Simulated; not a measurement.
# Timings for C5H7N: BCCD(T) and BHLYP

C5H7N has 13 atoms, and is taken here with a charge of +1 and with spin multiplicity 2. A run at the BHLYP-D4/def2-SVPD level (176 basis functions) needed 27 s, on 4 threads of an Arm Neoverse V1.

Neighbour distances: C–N 1.29 to 1.50 Å, C–C 1.32 to 1.53 Å, C–H 1.08 to 1.09 Å. Single points, computed with an electronic-structure code. Settings: unrestricted. Each run used 4 threads of an Arm Neoverse V1.
- BHLYP-D4 (def2-SVPD, 176 functions; also forces): 27 s; energy −248.74627 hartree
- BCCD(T) (6-31G, 68 functions; 6 frozen orbitals): 67 s; energy −247.95358 hartree, correlation energy −0.58718 hartree

No ratio is drawn from the two times, since the runs differ in settings. ⟨S²⟩ of the unrestricted determinant reaches 1.27, against 0.75 for a pure spin state. The T1 diagnostic reaches 0.060, so coupled cluster is less dependable here than usual.

The BHLYP-D4/def2-SVPD run was launched with `dft run in.yaml --threads 4 --pin off --events-out ev --progress --plain --max-ram 10444MiB`.

Times are wall-clock times, each measured once on a shared host, where other jobs can slow it. The times of the program are those of a development build of December 2026. Unless noted, its times include a search for a lower state from other starts. Results belong to these settings; their convergence is not shown here.
